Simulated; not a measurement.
# How long does CCSD(T) take for InHO?

InHO has 3 atoms, and is taken here as neutral and with spin multiplicity 1. A run at the CCSD(T)/def2-TZVPP level (95 basis functions) took 1.8 s, on 2 threads of an Arm Neoverse V2.

Neighbour distances: In–O 2.02 Å, O–H 0.96 Å. The geometry need not be a minimum. Single points, run with an electronic-structure code. Settings: core potential. Hardware for each run: 2 threads of an Arm Neoverse V2.

| Method | Basis | Energy (hartree) | Correlation energy (hartree) | HOMO–LUMO gap (eV) | Wall time | Notes |
| --- | --- | --- | --- | --- | --- | --- |
| BLYP-D4 | def2-TZVPP (95 functions) | −265.99640 | – | – | 0.60 s |  |
| PBE-D4 | def2-TZVPP (95 functions) | −265.96280 | – | – | 0.55 s |  |
| B97M-V | def2-TZVPP (95 functions) | −266.01061 | – | – | 2.0 s |  |
| r²SCAN-D4 | def2-TZVPP (95 functions) | −266.06692 | – | – | 1.2 s |  |
| B3LYP-D4 | def2-TZVPP (95 functions) | −266.11046 | – | – | 0.75 s |  |
| PBE0-D4 | def2-TZVPP (95 functions) | −265.95321 | – | 5.39 | 0.70 s |  |
| ωB97M-V | def2-TZVPP (95 functions) | −265.95880 | – | – | 2.4 s |  |
| PBE-QIDH | def2-TZVPP (95 functions) | −265.73332 | – | – | 1.1 s | 5 frozen orbitals |
| MP2 | def2-QZVPP (169 functions) | −265.46111 | −0.72797 | – | 1.8 s | 5 frozen orbitals |
| RPA@PBE | def2-TZVPP (95 functions) | −265.44115 | −0.74608 | – | 1.7 s | 5 frozen orbitals |
| CCSD(T) | def2-TZVPP (95 functions) | −265.25726 | −0.52949 | – | 1.8 s | 5 frozen orbitals |

At the same numerical settings on the same kind of machine, PBE-QIDH/def2-TZVPP took about 0.57 times as long as B97M-V/def2-TZVPP, RPA@PBE/def2-TZVPP about 0.85 times and CCSD(T)/def2-TZVPP about 0.88 times. A ratio under one can come from fewer iterations or a quieter host. No ratio to B97M-V/def2-TZVPP is drawn for B3LYP-D4/def2-TZVPP, PBE0-D4/def2-TZVPP or MP2/def2-QZVPP, because of different settings or a very short run.

The CCSD(T)/def2-TZVPP run was launched with `dft run in.yaml --threads 2 --pin off --events-out ev --progress --plain --max-ram 4352MiB`.

Each time is the wall time of a single run on a host shared with other jobs, which makes it rough. The program was a development build of December 2026, and later builds may differ in speed. Unless noted, its times include a search for a lower state from other starts. Results belong to these settings; their convergence is not shown here.
